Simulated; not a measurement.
Timings for LiBSiH2I: HF and r²SCAN

LiBSiH2I has 6 atoms, and is taken here with a charge of +1 and with spin multiplicity 1. A run at the r²SCAN-D4/def2-SVP level (77 basis functions) took 4.5 s, on 1 thread of an Intel Xeon at 2.5 GHz (Skylake/Cascade Lake). Every run below took under ten seconds.

Neighbour distances include: B–I 2.26 Å, Li–I 2.65 Å, B–Si 1.82 Å, Si–H 1.45 Å. Single points, computed with an electronic-structure code. Hardware for each run: 1 thread of an Intel Xeon at 2.5 GHz (Skylake/Cascade Lake).

Method     Basis                    Energy (hartree)  Wall time  Notes
r²SCAN-D4  def2-SVP (77 functions)  −620.41650        4.5 s      no search from other starts; core potential
HF         STO-3G (48 functions)    −7168.94632       2.2 s

No ratio is drawn from the two times, since the runs differ in settings.

The r²SCAN-D4/def2-SVP run was launched with:
    dft run input.yaml --threads 1 --pin off --max-ram 2610MiB --events-out events.jsonl --progress --plain --runs-dir runs

Times are wall-clock times, each measured once on a shared host, where other jobs can slow it. The program was a development build of December 2026, and later builds may differ in speed. Unless noted, its times include a search for a lower state from other starts. Results belong to these settings; their convergence is not shown here.
